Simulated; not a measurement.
# How long does CCSD(T) take for C3H2?

C3H2 has 5 atoms, and is taken here as neutral and with spin multiplicity 3, which need not be its ground state. A run at the CCSD(T)/def2-TZVPP level (121 basis functions) needed 2.6 s, on 4 threads of an AMD EPYC 9B45 (Zen 5), building on an earlier run. Every run below took under ten seconds.

Neighbour distances: C–C 1.33 to 1.45 Å, C–H 1.08 Å. Single points, computed with an electronic-structure code. Settings: unrestricted; no search from other starts; started from an earlier run. Hardware for each run: 4 threads of an AMD EPYC 9B45 (Zen 5).

| Method | Basis | Energy (hartree) | Correlation energy (hartree) | Wall time | Notes |
| --- | --- | --- | --- | --- | --- |
| LDA | def2-TZVP (105 functions) | −114.19871 | – | 0.25 s |  |
| PBE-D4 | def2-TZVP (105 functions) | −115.13832 | – | 0.35 s |  |
| r²SCAN-D4 | def2-TZVP (105 functions) | −115.22233 | – | 0.90 s |  |
| HF | def2-TZVP (105 functions) | −114.57127 | – | 0.35 s |  |
| BHLYP-D4 | def2-TZVP (105 functions) | −115.21643 | – | 0.65 s |  |
| CAM-B3LYP-D4 | def2-TZVP (105 functions) | −115.21828 | – | 0.65 s |  |
| ωB97M-V | def2-TZVP (105 functions) | −115.23426 | – | 1.8 s |  |
| MP2 | def2-TZVP (105 functions) | −114.96719 | −0.39591 | 0.40 s | 3 frozen orbitals |
| RPA@PBE | def2-TZVP (105 functions) | −115.22431 | −0.68195 | 0.45 s | 3 frozen orbitals |
| CCSD(T) | def2-TZVPP (121 functions) | −115.02427 | −0.45233 | 2.6 s | 3 frozen orbitals |

No ratio to PBE-D4/def2-TZVP is drawn for the higher levels, because of different settings or a start from an earlier run.

The CCSD(T)/def2-TZVPP run was launched with `dft run in.yaml --threads 4 --pin off --events-out ev --progress --plain --max-ram 3916MiB`.

Times are wall-clock times, each measured once on a host shared with other jobs, which makes it rough. The times of the program are those of a development build of December 2026. Results belong to these settings; their convergence is not shown here.
